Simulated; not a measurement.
# How long does CCSD(T) take for C4H7Al?

C4H7Al (SMILES C#[C][Al]([CH3])[CH3]) has 12 atoms, and is taken here as neutral and with spin multiplicity 1. A run at the CCSD(T)/def2-TZVPP level (264 basis functions) needed 2.4 min, on 4 threads of an Arm Neoverse V1. Every run below took under five minutes.

Neighbour distances: Al–C 1.92 to 1.95 Å, C–C 1.21 Å, C–H 1.07 to 1.10 Å. Single points, run with an electronic-structure code. Each one ran with 4 threads of an Arm Neoverse V1.

| Method | Basis | Energy (hartree) | Correlation energy (hartree) | HOMO–LUMO gap (eV) | Dipole (D) | Wall time | Notes |
| --- | --- | --- | --- | --- | --- | --- | --- |
| BLYP-D4 | def2-TZVPP (264 functions) | −399.03909 | – | 4.46 | – | 2.0 s |  |
| revPBE-D4 | def2-TZVPP (264 functions) | −399.01704 | – | 4.55 | – | 2.0 s |  |
| B97M-V | def2-TZVPP (264 functions) | −399.04420 | – | 4.96 | – | 9.0 s |  |
| r²SCAN-D4 | def2-TZVPP (264 functions) | −398.96981 | – | 5.01 | 0.26 | 4.9 s | also forces |
| CAM-B3LYP-D4 | def2-TZVPP (264 functions) | −399.01383 | – | 8.83 | – | 3.4 s |  |
| HSE06-D4 | def2-TZVPP (264 functions) | −398.76864 | – | 5.75 | – | 3.2 s |  |
| PBE0-D4 | def2-TZVPP (264 functions) | −398.78484 | – | 6.52 | – | 2.7 s |  |
| PBE-QIDH | def2-TZVPP (264 functions) | −398.66736 | – | – | – | 6.0 s | 9 frozen orbitals |
| MP2 | def2-QZVPP (508 functions) | −398.29352 | −0.77902 | – | – | 23 s | 9 frozen orbitals |
| RPA@PBE | def2-TZVPP (264 functions) | −398.68740 | −1.23279 | – | – | 5.5 s | 9 frozen orbitals |
| CCSD(T) | def2-TZVPP (264 functions) | −398.30971 | −0.80915 | – | – | 2.4 min | 9 frozen orbitals |

With matching settings and hardware, PBE-QIDH/def2-TZVPP took about 2.9 times as long as BLYP-D4/def2-TZVPP, RPA@PBE/def2-TZVPP about 2.7 times and CCSD(T)/def2-TZVPP about 70 times. No ratio to BLYP-D4/def2-TZVPP is drawn for r²SCAN-D4/def2-TZVPP or MP2/def2-QZVPP, since the runs differ in settings.

The CCSD(T)/def2-TZVPP run was launched with `dft run in.yaml --threads 4 --pin off --events-out ev --progress --plain --max-ram 10444MiB`.

Each time is the wall time of a single run on a shared host, where other jobs can slow it. The program was a development build of December 2026, and later builds may differ in speed. Unless noted, its times include a search for a lower state from other starts. The results hold for the settings shown, and need not be converged.
